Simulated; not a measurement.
The cost of calculations on C2H7AlO3

C2H7AlO3 (SMILES C[O][Al]([OH])[O]C) has 13 atoms, and is taken here as neutral and with spin multiplicity 1. A run at the CCSD(T)/def2-TZVPP level (295 basis functions) finished in 6.8 min, on 4 threads of an Arm Neoverse V2. Every run below took under ten minutes.

Neighbour distances: Al–O 1.67 to 1.69 Å, C–O 1.39 Å, O–H 0.96 Å, C–H 1.10 Å. Single points, computed with an electronic-structure code. Each one ran with 4 threads of an Arm Neoverse V2.

Method      Basis                       Energy (hartree)  Correlation energy (hartree)  HOMO–LUMO gap (eV)  Dipole (D)  Wall time  Notes
LDA         def2-TZVPP (295 functions)  −545.38944        –                             5.14                –           1.6 s
BLYP-D4     def2-TZVPP (295 functions)  −548.75579        –                             5.20                –           2.6 s
B97M-V      def2-TZVPP (295 functions)  −548.68226        –                             5.83                –           12 s
r²SCAN-D4   def2-TZVPP (295 functions)  −548.62801        –                             6.06                2.06        6.0 s      also forces
HSE06-D4    def2-TZVPP (295 functions)  −548.33999        –                             6.94                –           4.3 s
PBE0-D4     def2-TZVPP (295 functions)  −548.36151        –                             7.72                –           3.7 s
r²SCANh-D4  def2-TZVPP (295 functions)  −548.60923        –                             6.94                –           6.5 s
PBE-QIDH    def2-TZVPP (295 functions)  −548.23114        –                             –                   –           7.5 s      10 frozen orbitals
MP2         def2-QZVPP (565 functions)  −547.85868        −1.22236                      –                   –           32 s       10 frozen orbitals
RPA@PBE     def2-TZVPP (295 functions)  −548.34257        −1.79772                      –                   –           9.5 s      10 frozen orbitals
CCSD(T)     def2-TZVPP (295 functions)  −547.82273        −1.20929                      –                   –           6.8 min    10 frozen orbitals

On like hardware and at like settings, PBE-QIDH/def2-TZVPP took about 4.7 times as long as LDA/def2-TZVPP, RPA@PBE/def2-TZVPP about 5.9 times and CCSD(T)/def2-TZVPP about 260 times. No ratio to LDA/def2-TZVPP is drawn for r²SCAN-D4/def2-TZVPP or MP2/def2-QZVPP, since the runs differ in settings.

The CCSD(T)/def2-TZVPP run was launched with:
    dft run in.yaml --threads 4 --pin off --events-out ev --progress --plain --max-ram 11315MiB

Times are wall-clock times, each measured once on a shared host, where other jobs can slow it. The times of the program are those of a development build of December 2026. Unless noted, its times include a search for a lower state from other starts. The results hold for the settings shown, and need not be converged.
